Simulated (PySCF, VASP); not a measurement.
How long does G₀W₀@PBE0 take for GaHBrF?

The system is GaHBrF in a periodic box. A run at the G₀W₀@PBE0 level (4 atoms, 1×1×1 k mesh) took 84 s in PySCF, on 2 threads of an Intel Xeon at 2.7 GHz, building on an earlier run.

Cell: 4 atoms, edges of 13.000, 12.000 and 11.000 Å, angles of 90°. Single points, computed with PySCF 2.14.0. Settings: Gaussian basis pob-tzvp-rev2 (all-electron); a 1×1×1 k mesh; no spin polarisation; integrals read from an earlier run. Each run used 2 threads of an Intel Xeon at 2.7 GHz.

Method     Gap (eV)  Correlation energy (eV/atom)  Wall time  Notes
RPA@PBE    –         −7.252                        72 s       19 frozen bands; time includes a second solve with a finite-size correction
G₀W₀@PBE0  11.77     –                             84 s       19 frozen bands

No ratio is drawn from the two times, because of a start from an earlier run. The 11.77 eV of G₀W₀@PBE0 is a quasiparticle gap; its starting point has 7.52 eV.

Starting cell: 4 atoms, edges of 13.000, 12.000 and 11.000 Å, angles of 90°. Its atoms' positions may differ from those above. Relaxation of the atoms, computed with VASP 6.6.1. Settings: plane waves to 640 eV with PAW (Br, F, Ga_d, H); a 1×1×1 k mesh; no spin polarisation. PBE result: gap 4.99 eV.

The G₀W₀@PBE0 run was launched with:
    OMP_NUM_THREADS=2 python -u run.py > log

Times are wall-clock times, each measured once on a host shared with other jobs, which makes it rough. Gaps lie between the cell's highest filled and lowest empty level on the k mesh. Results belong to these settings; their convergence is not shown here.
